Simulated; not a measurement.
# The cost of calculations on NbH2O2F3

NbH2O2F3 has 8 atoms, and is taken here as neutral and with spin multiplicity 1. A run at the CCSD(T)/def2-SVP level (111 basis functions) took 39 s, on 2 threads of an Arm Neoverse V1. Every run below took under a minute.

Neighbour distances: Nb–F 1.86 to 2.57 Å, Nb–O 1.71 to 1.87 Å, F–H 0.94 Å, O–H 0.96 Å. Single points, computed with an electronic-structure code. Settings: core potential. Hardware for each run: 2 threads of an Arm Neoverse V1.

| Method | Basis | Energy (hartree) | Correlation energy (hartree) | Wall time | Notes |
| --- | --- | --- | --- | --- | --- |
| MP2 | def2-TZVPP (239 functions) | −507.75698 | −1.72846 | 6.9 s | 5 frozen orbitals |
| CCSD(T) | def2-SVP (111 functions) | −506.74744 | −1.31487 | 39 s | 5 frozen orbitals |

No ratio is drawn from the two times, since the runs differ in settings.

Another geometry was used too. Neighbour distances: Nb–F 1.83 to 2.76 Å, Nb–O 1.70 to 1.77 Å, F–H 0.95 Å, O–H 0.96 Å. Single point, computed with an electronic-structure code. Settings: def2-SVP (111 functions); no search from other starts; core potential. r²SCAN-D4 took 2.8 s on 2 threads of an Arm Neoverse V1. Result: energy −507.90586 hartree, HOMO–LUMO gap 6.33 eV.

The CCSD(T)/def2-SVP run was launched with `dft run input.yaml --threads 2 --pin off --max-ram 5220MiB --events-out events.jsonl --progress --plain --runs-dir runs`.

Each time is the wall time of a single run on a shared host, where other jobs can slow it. The times of the program are those of a development build of December 2026. Unless noted, its times include a search for a lower state from other starts. The results hold for the settings shown, and need not be converged.
